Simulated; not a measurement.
# How long does CCSD(T) take for CH6BCl2N?

CH6BCl2N has 11 atoms, and is taken here as neutral and with spin multiplicity 1. A run at the CCSD(T)/def2-TZVPP level (261 basis functions) needed 54 s, on 8 threads of an Intel Xeon Platinum 8375C (Ice Lake).

Neighbour distances: B–Cl 1.76 Å, B–N 1.38 Å, N–H 1.01 Å, C–H 1.09 Å. No bond of normal length joins BNH2Cl2 and CH4, which come within 3.11 Å. The geometry need not be a minimum. Single points, run with an electronic-structure code. Each run used 8 threads of an Intel Xeon Platinum 8375C (Ice Lake).

| Method | Basis | Energy (hartree) | Correlation energy (hartree) | HOMO–LUMO gap (eV) | Wall time | Notes |
| --- | --- | --- | --- | --- | --- | --- |
| BLYP-D4 | def2-TZVPP (261 functions) | −1041.88363 | – | – | 1.5 s |  |
| PBE-D4 | def2-TZVPP (261 functions) | −1041.39421 | – | – | 1.2 s |  |
| B97M-V | def2-TZVPP (261 functions) | −1041.70272 | – | – | 4.9 s |  |
| r²SCAN-D4 | def2-TZVPP (261 functions) | −1041.80264 | – | – | 2.0 s |  |
| HF | STO-3G (39 functions) | −1028.30111 | – | – | 0.10 s |  |
| B3LYP-D4 | def2-TZVPP (261 functions) | −1041.98918 | – | – | 1.9 s |  |
| PBE0-D4 | def2-TZVPP (261 functions) | −1041.48747 | – | 8.75 | 2.6 s |  |
| ωB97M-V | def2-TZVPP (261 functions) | −1041.82588 | – | – | 4.5 s |  |
| PBE-QIDH | def2-TZVPP (261 functions) | −1041.30063 | – | – | 2.9 s | 13 frozen orbitals |
| MP2 | def2-QZVPP (491 functions) | −1040.70271 | −0.96097 | – | 12 s | 13 frozen orbitals |
| RPA@PBE | def2-TZVPP (261 functions) | −1041.13210 | −1.47263 | – | 2.8 s | 13 frozen orbitals |
| CCSD(T) | def2-TZVPP (261 functions) | −1040.69504 | −0.98442 | – | 54 s | 13 frozen orbitals |

On like hardware and at like settings, PBE-QIDH/def2-TZVPP took about 2.4 times as long as PBE-D4/def2-TZVPP, RPA@PBE/def2-TZVPP about 2.3 times and CCSD(T)/def2-TZVPP about 45 times. No ratio to PBE-D4/def2-TZVPP is drawn for MP2/def2-QZVPP, since the runs differ in settings.

The CCSD(T)/def2-TZVPP run was launched with `dft run in.yaml --threads 8 --pin off --events-out ev --progress --plain --max-ram 19148MiB`.

Each time is the wall time of a single run on a shared host, where other jobs can slow it. The times of the program are those of a development build of December 2026. Unless noted, its times include a search for a lower state from other starts. Results belong to these settings; their convergence is not shown here.
